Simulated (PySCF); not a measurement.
# Timings for C3H6BFO2: HF and B97-2

C3H6BFO2 (SMILES CC(F)=CB(O)O) has 13 atoms, and is taken here as neutral and with spin multiplicity 1. An NMR calculation at the B97-2/pcSseg-1 level (149 basis functions) needed 13 s in PySCF, on 1 thread of an Intel Xeon 6975P-C (Granite Rapids).

Neighbour distances include: C–F 1.33 Å, B–O 1.37 to 1.38 Å, C–C 1.33 to 1.49 Å, B–C 1.55 Å. NMR calculation, run with PySCF 2.14.0 (with in-house routines). Settings: pcSseg-1 (149 functions); density fitting; continuum solvent, tetrahydrofuran. B97-2 took 13 s on 1 thread of an Intel Xeon 6975P-C (Granite Rapids). Result: mean C shielding 85.0 ppm, mean H shielding 28.48 ppm, HOMO–LUMO gap 6.74 eV.

The geometry is the same as above. Single point, run with PySCF 2.14.0 (with in-house routines). Settings: def2-SVPD (197 functions); density fitting; continuum solvent, tetrahydrofuran. HF took 2.9 s on 1 thread of an Intel Xeon 6975P-C (Granite Rapids). Result: energy −390.79011 hartree, HOMO–LUMO gap 11.75 eV, dipole 1.47 D.

Times are wall-clock times, each measured once on a host shared with other jobs, which makes it rough. The results hold for the settings shown, and need not be converged.
